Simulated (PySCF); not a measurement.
# Timings for C6H9F3: OPBE and PBE0

C6H9F3 (SMILES CC(=CF)CCC(F)F) has 18 atoms, and is taken here as neutral and with spin multiplicity 1. An NMR calculation at the PBE0/pcSseg-1 level (198 basis functions) needed 33 s in PySCF, on 1 thread of an Intel Xeon Platinum 8488C (Sapphire Rapids). Every run below took under a minute.

Neighbour distances: C–F 1.35 to 1.36 Å, C–C 1.32 to 1.53 Å, C–H 1.08 to 1.10 Å. NMR calculations with field gradients, run with PySCF 2.14.0 (with in-house routines). Settings: pcSseg-1 (198 functions); density fitting. Each run used 1 thread of an Intel Xeon Platinum 8488C (Sapphire Rapids).
- OPBE: 44 s; mean C shielding 109.7 ppm, mean H shielding 28.71 ppm, HOMO–LUMO gap 5.44 eV
- PBE0: 33 s; mean C shielding 106.2 ppm, mean H shielding 28.78 ppm, HOMO–LUMO gap 7.59 eV

No cost ratio is given, since the runs differ in settings.

Times are wall-clock times, each measured once on a host shared with other jobs, which makes it rough. The results hold for the settings shown, and need not be converged.
